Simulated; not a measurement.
# How long does r²SCAN take for ZnCO3?

The system is a crystal of composition ZnCO3. A run at the r²SCAN level (10 atoms, 6×6×6 k mesh) finished in 1.8 min, on 1 thread of an Arm Neoverse V2, building on an earlier run.

Starting cell: 10 atoms, space group R-3c, edges of 5.660 Å, angles of 48.6°, 9.35 Å³ per atom. Relaxation of cell and atoms, run with an electronic-structure code. Settings: plane waves to 420 eV with PAW; a 6×6×6 k mesh; no spin polarisation. PBE took 76 s on 1 thread of an Arm Neoverse V2. Result: relaxed volume 9.78 Å³/atom, gap 3.61 eV.

Another cell: 10 atoms, space group R-3c, edges of 4.607, 4.607 and 5.627 Å, angles of 65.8°, 114.2° and 120°, 9.11 Å³ per atom. Single point with forces, stress, bands on a path, DOS, Bader charges, populations and fields on a grid, computed with an electronic-structure code. Settings: plane waves to 500 eV with PAW; a 6×6×6 k mesh; no spin polarisation; started from an earlier run. r²SCAN took 1.8 min on 1 thread of an Arm Neoverse V2. Result: gap 4.49 eV, pressure 6.0 GPa, largest force 0.665 eV/Å.

The forces show that the atoms are well away from equilibrium.

The r²SCAN run was launched with `dft run input.yaml --threads 1 --pin off --max-ram 2560MiB --backend cpu --events-out ev --progress --plain --runs-dir out`.

Each time is the wall time of a single run on a host shared with other jobs, which makes it rough. The program was a development build of December 2026, and later builds may differ in speed. Gaps are read on the k mesh, which can miss the band edges. The results hold for the settings shown, and need not be converged.
